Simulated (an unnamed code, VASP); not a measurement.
# How long does HSE06 take for Si32C33?

The system is a supercell of composition Si32C33 with a charge of +2 per cell. A run at the HSE06 level (65 atoms, 1×1×1 shifted k mesh) needed 14 s in the unnamed code, on one NVIDIA GB300 GPU and 8 threads of an Arm Neoverse V2.

Cell: 65 atoms, edges of 8.714 Å, angles of 90°, 10.18 Å³ per atom. Single points with forces, populations and analysis of states, run with the unnamed code. Settings: a 1×1×1 shifted k mesh; no spin polarisation; symmetry off. Hardware for each run: one NVIDIA GB300 GPU and 8 threads of an Arm Neoverse V2.

| Method | Basis | Gap (eV) | Largest force (eV/Å) | Wall time |
| --- | --- | --- | --- | --- |
| r²SCAN | PAW, 500 eV | 2.22 | 0.911 | 3.7 s |
| HSE06 | PAW, 420 eV | – | 1.478 | 14 s |

No cost ratio is given, since the runs differ in settings. At one k point in this cell, the results of HSE06 may be off. The forces show that the atoms are well away from equilibrium.

The cell is the same as above. Single points with forces and stress, computed with VASP 6.6.1. Settings: plane waves to 520 eV with PAW (C, Si); a 1×1×1 shifted k mesh; no spin polarisation; symmetry off.

| Method | Largest force (eV/Å) |
| --- | --- |
| PBEsol | 0.334 |
| r²SCAN | 0.974 |

r²SCAN includes a first step with PBE.

Each step of the r²SCAN (VASP) run was launched with `mpirun -np 1 vasp_std > vasp.out`.

Each time is the wall time of a single run on a shared host, where other jobs can slow it. Other jobs may have used the GPU too. The unnamed code was a development build of December 2026, and later builds may differ in speed. Gaps lie between the cell's highest filled and lowest empty level on the k mesh. The 1×1×1 mesh is coarse, and a denser one would cost more. The results hold for the settings shown, and need not be converged.
